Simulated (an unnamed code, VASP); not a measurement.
# In2Te2: results and run times by method

The system is a slab of composition In2Te2. A run at the HSE06 level (4 atoms, 6×6×1 k mesh) took 1.9 min in the unnamed code, on one NVIDIA H100 GPU and 2 threads of an AMD EPYC 7R13 (Zen 3).

Cell: 4 atoms, edges of 4.338, 4.338 and 34.136 Å, angles of 90°, 90° and 120°. Single points with forces, stress and bands on a path, computed with the unnamed code. Settings: no spin polarisation.

| Method | Basis | k mesh | Gap (eV) | Largest force (eV/Å) | Wall time | Hardware | Notes |
| --- | --- | --- | --- | --- | --- | --- | --- |
| PBE | PAW, 420 eV | 12×12×1 | 1.47 | 0.197 | 14 s | 4 threads, Arm Neoverse V1 |  |
| r²SCAN | PAW, 500 eV | 12×12×1 | 1.87 | 0.001 | 28 s | 4 threads, Arm Neoverse V1 |  |
| HSE06 | PAW, 420 eV | 6×6×1 | 2.19 | 0.076 | 1.9 min | 1 × NVIDIA H100 + 2 threads, AMD EPYC 7R13 (Zen 3) | also fields on a grid |

No ratio to PBE is drawn for r²SCAN or HSE06, since the runs differ in hardware or settings.

The cell is the same as above. Single points with forces and stress, run with VASP 6.6.1. Settings: a 6×6×1 k mesh; no spin polarisation.

| Method | Basis | Gap (eV) | Largest force (eV/Å) | Hardware | Notes |
| --- | --- | --- | --- | --- | --- |
| PBE | PAW (In_d, Te), 400 eV | 1.46 | 0.209 | 1 MPI rank, AMD EPYC (Zen 5) | also fields on a grid |
| r²SCAN | PAW (In_d, Te), 440 eV | 1.88 | 0.016 | 1 MPI rank, AMD EPYC (Zen 5) | also fields on a grid |
| r²SCANh | PAW (In_d, Te), 440 eV | 2.33 | 0.071 | 4 MPI ranks, Intel Xeon Platinum 8488C (Sapphire Rapids) |  |

r²SCAN and r²SCANh include a first step with PBE.

Each step of the r²SCANh run was launched with `mpirun -np 4 vasp_std > vasp.out`.

Each time is the wall time of a single run on a host shared with other jobs, which makes it rough. Other jobs may have used the GPU too. The times of the unnamed code are those of a development build of December 2026. Gaps lie between the cell's highest filled and lowest empty level on the k mesh. Results belong to these settings; their convergence is not shown here.
